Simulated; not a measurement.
# How long does HSE06 take for LiTi23O48?

The system is a supercell of composition LiTi23O48 with a charge of −1 per cell. A run at the HSE06 level (72 atoms, 1×1×1 shifted k mesh) needed 17 s, on one NVIDIA GB200 GPU and 8 threads of an Arm Neoverse V2. Every run below took under a minute.

Cell: 72 atoms, edges of 9.183, 9.183 and 8.817 Å, angles of 90°, 10.33 Å³ per atom. Single point with forces, populations and analysis of states, computed with an electronic-structure code. Settings: plane waves to 420 eV with PAW; a 1×1×1 shifted k mesh; no spin polarisation; symmetry off. HSE06 took 17 s on one NVIDIA GB200 GPU and 8 threads of an Arm Neoverse V2. Result: gap 0.56 eV, largest force 0.413 eV/Å.

At one k point in this cell, the results of HSE06 may be off.

Starting cell: 72 atoms, edges of 9.183, 9.183 and 8.817 Å, angles of 90°, 10.33 Å³ per atom. Its atoms' positions may differ from those above. Relaxation of the atoms, computed with an electronic-structure code. Further output: populations. Settings: plane waves to 420 eV with PAW; a 1×1×1 shifted k mesh; no spin polarisation; symmetry off. PBEsol took 6.7 s on one NVIDIA GB200 GPU and 8 threads of an Arm Neoverse V2. Result: gap 0.34 eV.

The HSE06 run was launched with `dft run in.yaml --threads 8 --pin off --max-ram 118750MiB --runs-dir r --events-out ev --progress --plain --backend cuda --devices 0, --max-vram 170GiB`.

Each time is the wall time of a single run on a shared host, where other jobs can slow it. Other jobs may have used the GPU too. The times of the program are those of a development build of December 2026. Gaps lie between the cell's highest filled and lowest empty level on the k mesh. The 1×1×1 mesh is coarse, and a denser one would cost more. Results belong to these settings; their convergence is not shown here.
